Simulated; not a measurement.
# Timings for CoIn16O24: PBE, r²SCAN and more

The system is a supercell of composition CoIn16O24 with a charge of +2 per cell. A run at the r²SCAN level (41 atoms, 1×1×1 shifted k mesh) needed 40 s, on 8 threads of an Intel Xeon Platinum 8488C (Sapphire Rapids). Every run below took under a minute.

Cell: 41 atoms, edges of 8.910 Å, angles of 109.5°, 13.28 Å³ per atom. Single points with forces, run with an electronic-structure code. Settings: a 1×1×1 shifted k mesh; spin-polarised; total moment held. Each one ran with 8 threads of an Intel Xeon Platinum 8488C (Sapphire Rapids).

| Method | Basis | Gap (eV) | Largest force (eV/Å) | Net moment (μB) | Wall time |
| --- | --- | --- | --- | --- | --- |
| LDA | PAW (an earlier set), 420 eV | 0.26 | 0.400 | 1.00 | 11 s |
| PBE | PAW (an earlier set), 550 eV | 0.64 | 0.034 | 1.00 | 26 s |
| r²SCAN | PAW (an earlier set), 500 eV | 1.30 | – | 1.00 | 40 s |

No ratio to PBE is drawn for r²SCAN, since the runs differ in settings.

The r²SCAN run was launched with `dft run input.yaml --threads 8 --pin off --max-ram 19783MiB --backend cpu --events-out ev --progress --plain --runs-dir out`.

Times are wall-clock times, each measured once on a shared host, where other jobs can slow it. The program was a development build of December 2026, and later builds may differ in speed. With spin, its times can include a search for a lower state. Gaps lie between the cell's highest filled and lowest empty level on the k mesh. The 1×1×1 mesh is coarse, and a denser one would cost more. Some runs may not have reached the lowest state. Results belong to these settings; their convergence is not shown here.
